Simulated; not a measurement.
# How long does r²SCAN take for AlSiH4SF?

AlSiH4SF (SMILES [F][AlH-]([SiH2+])[SH]) has 8 atoms, and is taken here as neutral and with spin multiplicity 1. A run at the r²SCAN-D4/def2-SVP level (88 basis functions) needed 5.7 s, on 1 thread of an AMD EPYC (Zen 3). Every run below took under ten seconds.

Neighbour distances include: Al–S 2.25 Å, Al–Si 2.50 Å, Al–F 1.66 Å, S–H 1.33 Å. Single points, computed with an electronic-structure code. Hardware for each run: 1 thread of an AMD EPYC (Zen 3).
- r²SCAN-D4 (def2-SVP, 88 functions; no search from other starts): 5.7 s; energy −1031.91101 hartree
- HF (STO-3G, 36 functions): 1.2 s; energy −1018.14810 hartree

No cost ratio is given, since the runs differ in settings.

The r²SCAN-D4/def2-SVP run was launched with `dft run input.yaml --threads 1 --pin off --max-ram 2610MiB --events-out events.jsonl --progress --plain --runs-dir runs`.

Times are wall-clock times, each measured once on a host shared with other jobs, which makes it rough. The program was a development build of December 2026, and later builds may differ in speed. Unless noted, its times include a search for a lower state from other starts. The results hold for the settings shown, and need not be converged.
